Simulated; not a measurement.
# CH4ClOSi: results and run times by method

CH4ClOSi has 8 atoms, and is taken here as neutral and with spin multiplicity 2. A run at the B3LYP-D4/def2-TZVP level (160 basis functions) took 21 s, on 1 thread of an Arm Neoverse N1. Every run below took under a minute.

Neighbour distances: Si–Cl 2.38 Å, Si–O 1.93 Å, C–O 1.42 Å, C–H 1.09 Å. No bond of normal length joins CH3ClOSi and H, which come within 1.78 Å. Single point with forces, computed with an electronic-structure code. Settings: def2-TZVP (160 functions); unrestricted. B3LYP-D4 took 21 s on 1 thread of an Arm Neoverse N1. Result: energy −865.51064 hartree, dipole 1.95 D.

Another geometry was used too. Neighbour distances: Si–Cl 2.36 Å, Si–O 1.93 Å, C–O 1.40 Å, C–H 1.10 to 1.11 Å. No bond of normal length joins CH3ClOSi and H, which come within 1.80 Å. Single point with forces, run with an electronic-structure code. Settings: def2-TZVP (160 functions); unrestricted. LDA took 8.2 s on 1 thread of an Arm Neoverse N1. Result: energy −861.89690 hartree, dipole 1.68 D.

The B3LYP-D4 run was launched with `dft run input.yaml --threads 1 --pin off --max-ram 2560MiB --backend cpu --events-out ev --progress --plain --runs-dir out`.

Each time is the wall time of a single run on a host shared with other jobs, which makes it rough. The program was a development build of December 2026, and later builds may differ in speed. Unless noted, its times include a search for a lower state from other starts. Results belong to these settings; their convergence is not shown here.
